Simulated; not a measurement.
# Au3Cd at 2 levels of theory: results, times and hardware

The system is a crystal of composition Au3Cd. A relaxation of cell and atoms at the r²SCAN level (8 atoms, 9×9×8 k mesh) needed 12 min, on 1 thread of an Arm Neoverse V1.

Starting cell: 8 atoms, space group P6_3/mmc, edges of 5.985, 5.985 and 4.783 Å, angles of 90°, 90° and 120°, 18.54 Å³ per atom. Relaxations of cell and atoms, computed with an electronic-structure code. Settings: no spin polarisation.
- PBE (plane waves to 420 eV with PAW; 6×6×8 mesh): 4.2 min on 1 thread of an Intel Xeon at 2.5 GHz (Skylake/Cascade Lake); relaxed volume 18.50 Å³/atom, no gap
- r²SCAN (plane waves to 500 eV with PAW; 9×9×8 mesh): 12 min on 1 thread of an Arm Neoverse V1; relaxed volume 18.01 Å³/atom, no gap

No cost ratio is given, since the runs differ in hardware and settings.

The r²SCAN run was launched with `dft run input.yaml --threads 1 --pin off --max-ram 2560MiB --backend cpu --events-out ev --progress --plain --runs-dir out`.

Times are wall-clock times, each measured once on a host shared with other jobs, which makes it rough. The program was a development build of December 2026, and later builds may differ in speed. Results belong to these settings; their convergence is not shown here.
